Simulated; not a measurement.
# What LDA and CCSD(T) cost for C2H4FGa

C2H4FGa (SMILES C=[C](F)[GaH2]) has 8 atoms, and is taken here as neutral and with spin multiplicity 1. A run at the CCSD(T)/def2-TZVPP level (197 basis functions) needed 90 s, on 2 threads of an Arm Neoverse V2. Every run below took under five minutes.

Neighbour distances include: Ga–C 1.97 Å, C–F 1.35 Å, C–C 1.33 Å, Ga–H 1.56 to 1.57 Å. Single points, run with an electronic-structure code. Each run used 2 threads of an Arm Neoverse V2.

| Method | Basis | Energy (hartree) | Correlation energy (hartree) | HOMO–LUMO gap (eV) | Dipole (D) | Wall time | Notes |
| --- | --- | --- | --- | --- | --- | --- | --- |
| LDA | def2-TZVPP (197 functions) | −2098.93337 | – | 3.76 | – | 1.1 s |  |
| revPBE-D4 | def2-TZVPP (197 functions) | −2103.15738 | – | 3.86 | – | 1.9 s |  |
| B97M-V | def2-TZVPP (197 functions) | −2102.93716 | – | 4.14 | – | 9.5 s |  |
| r²SCAN-D4 | def2-TZVPP (197 functions) | −2103.23732 | – | 4.25 | 1.19 | 4.9 s | also forces |
| HSE06-D4 | def2-TZVPP (197 functions) | −2102.88400 | – | 5.04 | – | 3.0 s |  |
| PBE0-D4 | def2-TZVPP (197 functions) | −2102.89361 | – | 5.81 | – | 2.6 s |  |
| ωB97X-V | def2-TZVPP (197 functions) | −2103.10275 | – | 10.08 | – | 8.0 s |  |
| PBE-QIDH | def2-TZVPP (197 functions) | −2102.52525 | – | – | – | 5.5 s | 12 frozen orbitals |
| MP2 | def2-QZVPP (380 functions) | −2101.91308 | −1.08920 | – | – | 19 s | 12 frozen orbitals |
| RPA@PBE | def2-TZVPP (197 functions) | −2101.97736 | −1.26711 | – | – | 4.8 s | 12 frozen orbitals |
| CCSD(T) | def2-TZVPP (197 functions) | −2101.62524 | −0.84986 | – | – | 90 s | 12 frozen orbitals |

With matching settings and hardware, PBE-QIDH/def2-TZVPP took about 5.0 times as long as LDA/def2-TZVPP, RPA@PBE/def2-TZVPP about 4.4 times and CCSD(T)/def2-TZVPP about 81 times. No ratio to LDA/def2-TZVPP is drawn for r²SCAN-D4/def2-TZVPP or MP2/def2-QZVPP, since the runs differ in settings.

The CCSD(T)/def2-TZVPP run was launched with `dft run in.yaml --threads 2 --pin off --events-out ev --progress --plain --max-ram 4352MiB`.

Times are wall-clock times, each measured once on a host shared with other jobs, which makes it rough. The program was a development build of December 2026, and later builds may differ in speed. Unless noted, its times include a search for a lower state from other starts. Results belong to these settings; their convergence is not shown here.
